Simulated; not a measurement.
# How long does CCSD(T) take for C4H7F3O2?

C4H7F3O2 (SMILES CC(F)OC(F)(F)CO) has 16 atoms, and is taken here as neutral and with spin multiplicity 1. A run at the CCSD(T)/def2-SVP level (161 basis functions) needed 70 s, on 4 threads of an Arm Neoverse V2.

Neighbour distances include: C–F 1.36 to 1.37 Å, C–O 1.37 to 1.41 Å, C–C 1.51 to 1.52 Å, O–H 0.97 Å. Single points, computed with an electronic-structure code. Hardware for each run: 4 threads of an Arm Neoverse V2.
- PBE0 (def2-SVPD, 251 functions; also forces): 6.9 s; energy −605.58926 hartree, HOMO–LUMO gap 9.09 eV, dipole 1.73 D
- MP2 (def2-TZVPP, 377 functions; 9 frozen orbitals): 9.3 s; energy −605.74453 hartree, correlation energy −1.88539 hartree
- CCSD(T) (def2-SVP, 161 functions; 9 frozen orbitals): 70 s; energy −604.68554 hartree, correlation energy −1.55689 hartree

No ratio to PBE0/def2-SVPD is drawn for MP2/def2-TZVPP or CCSD(T)/def2-SVP, since the runs differ in settings.

Another geometry was used too. Neighbour distances include: C–F 1.35 to 1.38 Å, C–O 1.35 to 1.41 Å, C–C 1.51 to 1.53 Å, O–H 0.97 Å. Single point, computed with an electronic-structure code. Settings: def2-SVP (161 functions); no search from other starts. r²SCAN-D4 took 1.9 s on 4 threads of an Arm Neoverse V2. Result: energy −605.87234 hartree.

The CCSD(T)/def2-SVP run was launched with `dft run input.yaml --threads 4 --pin off --max-ram 7830MiB --events-out events.jsonl --progress --plain --runs-dir runs`.

Each time is the wall time of a single run on a shared host, where other jobs can slow it. The times of the program are those of a development build of December 2026. Unless noted, its times include a search for a lower state from other starts. The results hold for the settings shown, and need not be converged.
